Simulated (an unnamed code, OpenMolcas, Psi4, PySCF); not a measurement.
# Timings for C2H4OS: PBE, CCSD(T) and more

C2H4OS has 8 atoms, and is taken here with a charge of +1 and with spin multiplicity 2. A run at the CCSD(T)/def2-SVP level (80 basis functions) finished in 51 s in the unnamed code, on 1 thread of an Intel Xeon Platinum 8259CL (Cascade Lake).

Neighbour distances include: C–S 1.79 Å, C–O 1.20 Å, C–C 1.50 Å, S–H 1.34 Å. Single points, run with the unnamed code. Settings: def2-SVP (80 functions); unrestricted. Each run used 1 thread of an Intel Xeon Platinum 8259CL (Cascade Lake).

| Method | Energy (hartree) | Correlation energy (hartree) | Wall time | Notes |
| --- | --- | --- | --- | --- |
| PBE | −551.09177 | – | 14 s |  |
| revPBE | −551.33162 | – | 15 s |  |
| r²SCAN | −551.32749 | – | 30 s |  |
| HF | −549.89085 | – | 10 s |  |
| B3LYP | −551.45362 | – | 26 s |  |
| HSE06 | −551.10785 | – | 35 s |  |
| PBE0 | −551.12258 | – | 19 s |  |
| PBE-QIDH | −550.94805 | – | 47 s | 8 frozen orbitals |
| MP2 | −550.42817 | −0.53732 | 8.7 s | 8 frozen orbitals |
| RPA@PBE | −550.76534 | −0.94204 | 25 s | 8 frozen orbitals |
| CCSD(T) | −550.50299 | −0.61214 | 51 s | 8 frozen orbitals |

No ratio to PBE is drawn for the higher levels, because of different settings or searches for a lower state. MP2 gives 88 % of the correlation energy of CCSD(T).

The geometry is the same as above. Single points, run with Psi4 1.11. Settings: def2-SVP (80 functions); unrestricted.

| Method | Energy (hartree) | Correlation energy (hartree) | Notes |
| --- | --- | --- | --- |
| PBE | −551.09177 | – | also forces |
| r²SCAN | −551.32752 | – | also forces |
| HF | −549.87768 | – | also forces |
| PBE0 | −551.11072 | – |  |
| DSD-PBEP86 | −550.78567 | – | 8 frozen orbitals; density fitting for correlation |
| MP2 | −550.42269 | −0.54501 | 8 frozen orbitals |
| MP3 | −550.45687 | −0.57918 | 8 frozen orbitals |
| CCSD(T) | −550.49755 | −0.61987 | 8 frozen orbitals |

⟨S²⟩ of the unrestricted determinant reaches 0.94, against 0.75 for a pure spin state. MP2 gives 88 % of the correlation energy of CCSD(T). The T1 diagnostic reaches 0.057, so coupled cluster is less dependable here than usual.

The geometry is the same as above. Single points, computed with PySCF 2.14.0. Settings: def2-SVP (80 functions); unrestricted. Each one ran with 1 thread of an Arm Neoverse V2.

| Method | Energy (hartree) | Correlation energy (hartree) | Notes |
| --- | --- | --- | --- |
| PBE | −551.09177 | – |  |
| r²SCAN | −551.32748 | – |  |
| B3LYP | −551.44135 | – |  |
| B2PLYP | −551.13130 | – | 8 frozen orbitals |
| CCSD(T) | −550.49755 | −0.61987 | 8 frozen orbitals |

⟨S²⟩ of the unrestricted determinant reaches 0.94, against 0.75 for a pure spin state.

The geometry is the same as above. Single points, computed with OpenMolcas 26.06. Settings: def2-SVP (80 functions). Each one ran with 1 thread of an AMD EPYC 7R43 (Zen 3).

| Method | Energy (hartree) | Notes |
| --- | --- | --- |
| PBE | −551.09177 | unrestricted |
| r²SCAN | −551.32746 | unrestricted |
| HF | −549.87768 | unrestricted |
| PBE0 | −551.12257 | unrestricted |
| CCSD(T) | −550.49789 | 8 frozen orbitals; restricted open-shell |

⟨S²⟩ of the unrestricted determinant reaches 0.94, against 0.75 for a pure spin state.

The CCSD(T) (unnamed code) run was launched with `dft run run.yaml --threads 1 --pin off --max-ram 3480MiB --events-out events.jsonl --progress --plain --runs-dir runs`.

Times are wall-clock times, each measured once on a host shared with other jobs, which makes it rough. The times of the unnamed code are those of a development build of December 2026. Unless noted, its times include a search for a lower state from other starts. The results hold for the settings shown, and need not be converged.
